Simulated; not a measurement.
# What PBE and PBE0 cost for Si7H12

Si7H12 has 19 atoms, and is taken here as neutral and with spin multiplicity 1. A run at the PBE0-D4/def2-TZVP level (331 basis functions) finished in 13 s, on 4 threads of an Arm Neoverse V1. Every run below took under a minute.

Neighbour distances: Si–Si 2.37 to 2.41 Å, Si–H 1.50 to 1.51 Å. Single points, run with an electronic-structure code. Settings: def2-TZVP (331 functions); no search from other starts. Hardware for each run: 4 threads of an Arm Neoverse V1.

| Method | Energy (hartree) | HOMO–LUMO gap (eV) | Wall time | Notes |
| --- | --- | --- | --- | --- |
| PBE-D4 | −2032.69076 | 3.23 | 7.0 s | started from an earlier run |
| PBE0-D4 | −2032.89391 | 4.85 | 13 s |  |
| r²SCANh-D4 | −2033.52938 | 4.12 | 18 s | started from an earlier run |

No ratio to PBE-D4 is drawn for PBE0-D4 or r²SCANh-D4, because of different settings or a start from an earlier run.

The PBE0-D4 run was launched with `dft run in.yaml --threads 4 --pin off --events-out ev --progress --plain --max-ram 6963MiB`.

Each time is the wall time of a single run on a host shared with other jobs, which makes it rough. The program was a development build of December 2026, and later builds may differ in speed. The results hold for the settings shown, and need not be converged.
